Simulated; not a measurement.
# MgAlSiH5O: results and run times by method

MgAlSiH5O has 9 atoms, and is taken here as neutral and with spin multiplicity 1. A run at the r²SCAN-D4/def2-SVP level (93 basis functions) took 1.6 s, on 2 threads of an Arm Neoverse V2. Every run below took under ten seconds.

Neighbour distances include: Mg–Si 2.43 Å, Mg–Al 2.79 Å, Si–O 1.59 Å, Al–O 1.75 Å. Single points, run with an electronic-structure code. Each one ran with 2 threads of an Arm Neoverse V2.

| Method | Basis | Energy (hartree) | Wall time | Notes |
| --- | --- | --- | --- | --- |
| r²SCAN-D4 | def2-SVP (93 functions) | −809.84516 | 1.6 s | no search from other starts |
| HF | STO-3G (37 functions) | −798.42642 | 0.12 s |  |

No ratio is drawn from the two times, since the runs differ in settings.

The r²SCAN-D4/def2-SVP run was launched with `dft run input.yaml --threads 2 --pin off --max-ram 4350MiB --events-out events.jsonl --progress --plain --runs-dir runs`.

Each time is the wall time of a single run on a host shared with other jobs, which makes it rough. The program was a development build of December 2026, and later builds may differ in speed. Unless noted, its times include a search for a lower state from other starts. The results hold for the settings shown, and need not be converged.
